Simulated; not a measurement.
CH2BClF at 2 levels of theory: results, times and hardware

CH2BClF (SMILES F[CH]BCl) has 6 atoms, and is taken here as neutral and with spin multiplicity 2. A run at the r²SCAN-D4/def2-SVP level (70 basis functions) took 0.78 s, on 2 threads of an Intel Xeon 6975P-C (Granite Rapids). Every run below took under ten seconds.

Neighbour distances include: B–Cl 1.72 Å, C–F 1.33 Å, B–C 1.50 Å, C–H 1.08 Å. Single points, run with an electronic-structure code. Settings: unrestricted. Each one ran with 2 threads of an Intel Xeon 6975P-C (Granite Rapids).

Method     Basis                    Energy (hartree)  Wall time  Notes
r²SCAN-D4  def2-SVP (70 functions)  −623.79986        0.78 s     no search from other starts
HF         STO-3G (26 functions)    −615.55412        0.10 s

No cost ratio is given, since the runs differ in settings.

The r²SCAN-D4/def2-SVP run was launched with:
    dft run input.yaml --threads 2 --pin off --max-ram 4350MiB --events-out events.jsonl --progress --plain --runs-dir runs

Times are wall-clock times, each measured once on a host shared with other jobs, which makes it rough. The program was a development build of December 2026, and later builds may differ in speed. Unless noted, its times include a search for a lower state from other starts. Results belong to these settings; their convergence is not shown here.
